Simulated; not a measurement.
How long does CCSD(T) take for C3H9Cl2GaOSi?

C3H9Cl2GaOSi (SMILES C[Si](C)(C)[O][Ga]([Cl])[Cl]) has 17 atoms, and is taken here as neutral and with spin multiplicity 1. A run at the CCSD(T)/def2-TZVPP level (424 basis functions) needed 28 s, on one NVIDIA H100 GPU and 4 threads of an AMD EPYC 7R13 (Zen 3). Every run below took under a minute.

Neighbour distances include: Ga–Cl 2.11 to 2.12 Å, Ga–O 1.75 Å, Si–O 1.66 Å, Si–C 1.86 to 1.87 Å. Single points, computed with an electronic-structure code. Each one ran with one NVIDIA H100 GPU and 4 threads of an AMD EPYC 7R13 (Zen 3).

Method      Basis                       Energy (hartree)  Correlation energy (hartree)  HOMO–LUMO gap (eV)  Dipole (D)  Wall time  Notes
LDA         def2-TZVPP (424 functions)  −3321.23049       –                             4.37                –           4.9 s
revPBE-D4   def2-TZVPP (424 functions)  −3329.66724       –                             4.64                –           7.0 s
B97M-V      def2-TZVPP (424 functions)  −3329.37288       –                             5.12                –           6.0 s
r²SCAN-D4   def2-TZVPP (424 functions)  −3329.86926       –                             5.14                1.72        4.9 s      also forces
HSE06-D4    def2-TZVPP (424 functions)  −3329.14194       –                             6.09                –           4.5 s
PBE0-D4     def2-TZVPP (424 functions)  −3329.17608       –                             6.86                –           3.6 s
r²SCANh-D4  def2-TZVPP (424 functions)  −3329.84677       –                             5.98                –           3.9 s
B2PLYP      def2-TZVPP (424 functions)  −3329.16205       –                             –                   –           6.0 s      28 frozen orbitals
MP2         def2-QZVPP (797 functions)  −3327.16964       −1.82658                      –                   –           11 s       28 frozen orbitals
RPA@PBE     def2-TZVPP (424 functions)  −3327.55615       −2.40817                      –                   –           7.5 s      28 frozen orbitals
CCSD(T)     def2-TZVPP (424 functions)  −3326.87233       −1.61317                      –                   –           28 s       28 frozen orbitals

No ratio to LDA/def2-TZVPP is drawn for the higher levels, because of different settings or a GPU on a shared host.

The CCSD(T)/def2-TZVPP run was launched with:
    dft run in.yaml --threads 4 --pin off --events-out ev --progress --plain --max-ram 66560MiB --backend cuda --devices 0, --max-vram 37GiB

Times are wall-clock times, each measured once on a host shared with other jobs, which makes it rough. Other jobs may have used the GPU too. The program was a development build of December 2026, and later builds may differ in speed. Unless noted, its times include a search for a lower state from other starts. The results hold for the settings shown, and need not be converged.
